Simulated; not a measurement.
# GaSi2H4ClF: results and run times by method

GaSi2H4ClF has 9 atoms, and is taken here with a charge of +1 and with spin multiplicity 1. A run at the r²SCAN-D4/def2-SVP level (120 basis functions) needed 1.9 s, on 2 threads of an Intel Xeon Platinum 8375C (Ice Lake). Every run below took under ten seconds.

Neighbour distances include: Ga–Si 2.89 Å, Ga–F 1.76 Å, Si–Cl 1.98 Å, Si–Si 2.42 Å. Single points, run with an electronic-structure code. Hardware for each run: 2 threads of an Intel Xeon Platinum 8375C (Ice Lake).
- r²SCAN-D4 (def2-SVP, 120 functions; no search from other starts): 1.9 s; energy −3065.29542 hartree, HOMO–LUMO gap 3.72 eV
- HF (STO-3G, 54 functions): 0.48 s; energy −3026.89021 hartree

No cost ratio is given, since the runs differ in settings.

The r²SCAN-D4/def2-SVP run was launched with `dft run input.yaml --threads 2 --pin off --max-ram 4350MiB --events-out events.jsonl --progress --plain --runs-dir runs`.

Each time is the wall time of a single run on a shared host, where other jobs can slow it. The program was a development build of December 2026, and later builds may differ in speed. Unless noted, its times include a search for a lower state from other starts. The results hold for the settings shown, and need not be converged.
